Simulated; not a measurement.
# How long does HSE06 take for Hf15Si17O64?

The system is a supercell of composition Hf15Si17O64. A run at the HSE06 level (96 atoms, 1×1×1 k mesh) needed 13 s, on one NVIDIA H100 GPU and 4 threads of an AMD EPYC 7R13 (Zen 3), building on an earlier run. Every run below took under a minute.

Cell: 96 atoms, edges of 11.159 Å, angles of 106.9°, 106.9° and 114.8°, 11.07 Å³ per atom. Single points with forces, computed with an electronic-structure code. Settings: no spin polarisation. Hardware for each run: one NVIDIA H100 GPU and 4 threads of an AMD EPYC 7R13 (Zen 3).

| Method | Basis | k mesh | Gap (eV) | Largest force (eV/Å) | Wall time | Notes |
| --- | --- | --- | --- | --- | --- | --- |
| PBE | PAW (an earlier set), 420 eV | 2×2×2 shifted | 4.13 | 0.029 | 9.4 s | started from an earlier run; also populations and analysis of states |
| r²SCAN | PAW (an earlier set), 500 eV | 1×1×1 | 4.78 | 0.447 | 3.1 s |  |
| HSE06 | PAW (an earlier set), 420 eV | 1×1×1 | 5.82 | 0.580 | 13 s | started from an earlier run; also populations and analysis of states |

No ratio to PBE is drawn for r²SCAN or HSE06, since the runs differ in settings.

Each time is the wall time of a single run on a host shared with other jobs, which makes it rough. Other jobs may have used the GPU too. The program was a development build of December 2026, and later builds may differ in speed. Gaps lie between the cell's highest filled and lowest empty level on the k mesh. The 1×1×1 mesh is coarse, and a denser one would cost more. The results hold for the settings shown, and need not be converged.
